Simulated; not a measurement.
# PaIr3: results and run times by method

The system is a crystal of composition PaIr3. A run at the PBE0 level (4 atoms, 5×5×5 k mesh) finished in 50 s, on 2 threads of an Arm Neoverse V2. Every run below took under five minutes.

Cell: 4 atoms, space group Pm-3m, edges of 4.047 Å, angles of 90°, 16.57 Å³ per atom. Single points with forces and stress, run with an electronic-structure code.

| Method | Basis | k mesh | Gap (eV) | Pressure (GPa) | Wall time | Hardware | Notes |
| --- | --- | --- | --- | --- | --- | --- | --- |
| PBE | PAW, 420 eV | 7×7×7 | none | 7.3 | 1.7 s | 2 threads, Arm Neoverse V2 | no spin polarisation; also fields on a grid |
| PBEsol | PAW, 420 eV | 10×10×10 | none | −1.9 | 2.8 min | 1 thread, Arm Neoverse N1 | no spin polarisation; also analysis of states |
| r²SCAN+U | PAW, 500 eV | 8×8×8 | none | 4.3 | 4.0 s | 4 threads, AMD EPYC 9R45 (Zen 5) | U = 1 eV on Pa; spin-polarised; started from an earlier run; also populations |
| PBE0 | PAW, 420 eV | 5×5×5 | none | 0.0 | 50 s | 2 threads, Arm Neoverse V2 | no spin polarisation; also Bader charges and populations |

No ratio to PBE is drawn for r²SCAN+U or PBE0, since the runs differ in hardware or settings.

The PBE0 run was launched with `dft run input.yaml --threads 2 --pin off --max-ram 5120MiB --backend cpu --events-out ev --progress --plain --runs-dir out`.

Times are wall-clock times, each measured once on a host shared with other jobs, which makes it rough. The program was a development build of December 2026, and later builds may differ in speed. Some runs may not have reached the lowest state. The results hold for the settings shown, and need not be converged.
